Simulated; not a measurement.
# The cost of calculations on Nb3S4

Nb3S4 has 7 atoms, and is taken here with a charge of +1 and with spin multiplicity 1. A run at the CCSD(T)/def2-SVP level (165 basis functions) finished in 4.6 min, on 4 threads of an Arm Neoverse V2, building on an earlier run. Every run below took under five minutes.

Neighbour distances: Nb–Nb 2.43 to 2.92 Å, Nb–S 2.32 to 2.59 Å, S–S 2.14 Å. Single points, computed with an electronic-structure code. Settings: no search from other starts. Each run used 4 threads of an Arm Neoverse V2.

| Method | Basis | Energy (hartree) | Correlation energy (hartree) | HOMO–LUMO gap (eV) | Wall time | Notes |
| --- | --- | --- | --- | --- | --- | --- |
| PBE-D4 | def2-TZVP (268 functions) | −1763.19352 | – | 0.91 | 8.5 s | core potential; started from an earlier run; also forces |
| r²SCAN-D4 | def2-TZVP (268 functions) | −1763.74530 | – | 0.99 | 18 s | core potential; started from an earlier run |
| HF | STO-3G (117 functions) | −12720.90419 | – | 7.23 | 7.0 s |  |
| PBE0-D4 | def2-TZVP (268 functions) | −1763.15915 | – | 2.27 | 17 s | core potential; started from an earlier run |
| r²SCANh-D4 | def2-TZVP (268 functions) | −1763.66435 | – | 1.53 | 24 s | core potential; started from an earlier run |
| ωB97X-V | def2-TZVP (268 functions) | −1763.30652 | – | 5.98 | 2.0 min | core potential; started from an earlier run |
| PBE-QIDH | def2-TZVP (268 functions) | −1762.60248 | – | – | 27 s | 20 frozen orbitals; core potential; started from an earlier run |
| MP2 | def2-TZVP (268 functions) | −1761.10636 | −1.95596 | – | 83 s | 20 frozen orbitals; core potential; started from an earlier run |
| CCSD(T) | def2-SVP (165 functions) | −1760.16503 | −1.62397 | – | 4.6 min | 20 frozen orbitals; core potential; started from an earlier run |

No ratio to PBE-D4/def2-TZVP is drawn for the higher levels, since the runs differ in settings. The T1 diagnostic reaches 0.080, so coupled cluster is less dependable here than usual.

The CCSD(T)/def2-SVP run was launched with `dft run in.yaml --threads 4 --pin off --events-out ev --progress --plain --max-ram 4787MiB`.

Each time is the wall time of a single run on a shared host, where other jobs can slow it. The program was a development build of December 2026, and later builds may differ in speed. Results belong to these settings; their convergence is not shown here.
